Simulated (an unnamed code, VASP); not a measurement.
# The cost of calculations on Rb5K3Cl8

The system is a periodic cell of composition Rb5K3Cl8. A run at the r²SCAN level (64 atoms, 1×1×1 shifted k mesh) finished in 9.4 s in the unnamed code, on one NVIDIA GB300 GPU and 8 threads of an Arm Neoverse V2.

Cell: 64 atoms, space group P1, edges of 12.865 Å, angles of 90°, 33.27 Å³ per atom. Single point with forces, populations and analysis of states, run with the unnamed code. Settings: plane waves to 500 eV with PAW; a 1×1×1 shifted k mesh; no spin polarisation; symmetry off. r²SCAN took 9.4 s on one NVIDIA GB300 GPU and 8 threads of an Arm Neoverse V2. Result: gap 6.15 eV, largest force 0.024 eV/Å.

The cell is the same as above. Single point with forces and stress, computed with VASP 6.6.1. Settings: plane waves to 500 eV with PAW (Cl, K_sv, Rb_sv); a 1×1×1 shifted k mesh; no spin polarisation; symmetry off; PBEsol. Result: gap 5.39 eV, pressure 0.0 GPa, largest force 0.012 eV/Å.

The r²SCAN run was launched with `dft run in.yaml --threads 8 --pin off --max-ram 118750MiB --runs-dir r --events-out ev --progress --plain --backend cuda --devices 0,`.

Times are wall-clock times, each measured once on a shared host, where other jobs can slow it. Other jobs may have used the GPU too. The times of the unnamed code are those of a development build of December 2026. Gaps are read on the k mesh, which can miss the band edges. The results hold for the settings shown, and need not be converged.
